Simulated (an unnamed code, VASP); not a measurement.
# InGa26As27 at 3 levels of theory: results, times and hardware

The system is a supercell of composition InGa26As27 with a charge of −1 per cell. A run at the HSE06 level (54 atoms, 1×1×1 shifted k mesh) needed 2.3 min in the unnamed code, on one NVIDIA H100 GPU and 2 threads of an AMD EPYC 7R13 (Zen 3), building on an earlier run.

Cell: 54 atoms, edges of 12.017 Å, angles of 60°, 22.72 Å³ per atom. Single points with forces, run with the unnamed code. Settings: spin-polarised; total moment held. Hardware for each run: one NVIDIA H100 GPU and 2 threads of an AMD EPYC 7R13 (Zen 3).

| Method | Basis | k mesh | Gap (eV) | Largest force (eV/Å) | Net moment (μB) | Wall time | Notes |
| --- | --- | --- | --- | --- | --- | --- | --- |
| r²SCAN | PAW (an earlier set), 500 eV | 2×2×2 shifted | none | 0.038 | 1.00 | 11 s |  |
| HSE06 | PAW (an earlier set), 420 eV | 1×1×1 shifted | – | 0.064 | – | 2.3 min | started from an earlier run; also populations, field gradients and analysis of states |

No cost ratio is given, since the runs differ in settings. At one k point in this cell, the results of HSE06 may be off.

Another structure of this composition: 54 atoms, edges of 11.993 Å, angles of 60°, 22.59 Å³ per atom. Single point with forces, stress and populations, computed with VASP 6.6.1. Settings: plane waves to 400 eV with PAW (As, Ga_d, In_d); a 1×1×1 k mesh; spin-polarised; PBE. Result: largest force 0.075 eV/Å.

Each time is the wall time of a single run on a host shared with other jobs, which makes it rough. Other jobs may have used the GPU too. The times of the unnamed code are those of a development build of December 2026. With spin, its times can include a search for a lower state. The results hold for the settings shown, and need not be converged.
